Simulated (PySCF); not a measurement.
# What BLYP and PBE0 cost for C5H8BrGa

C5H8BrGa has 15 atoms, and is taken here as neutral and with spin multiplicity 1. An NMR calculation at the PBE0/pcSseg-1 level (207 basis functions) finished in 82 s in PySCF, on 1 thread of an Arm Neoverse N1. Every run below took under five minutes.

Neighbour distances include: Ga–Br 2.60 Å, C–Br 2.04 Å, Ga–C 2.00 Å, C–C 1.32 to 1.49 Å. NMR calculation with field gradients and fields on a grid, run with PySCF 2.14.0 (with in-house routines). Settings: pcSseg-1 (207 functions); density fitting. PBE0 took 82 s on 1 thread of an Arm Neoverse N1. Result: mean C shielding 60.7 ppm, mean H shielding 26.83 ppm, HOMO–LUMO gap 6.48 eV.

Another geometry was used too. Neighbour distances include: Ga–Br 2.74 Å, C–Br 2.00 Å, Ga–C 1.99 to 2.00 Å, C–C 1.32 to 1.50 Å. Single point, run with PySCF 2.14.0 (with in-house routines). Settings: def2-SVP (174 functions); density fitting. BLYP took 70 s on 1 thread of an AMD EPYC. Result: energy −4693.57534 hartree, HOMO–LUMO gap 4.01 eV, dipole 1.71 D.

Each time is the wall time of a single run on a host shared with other jobs, which makes it rough. The results hold for the settings shown, and need not be converged.
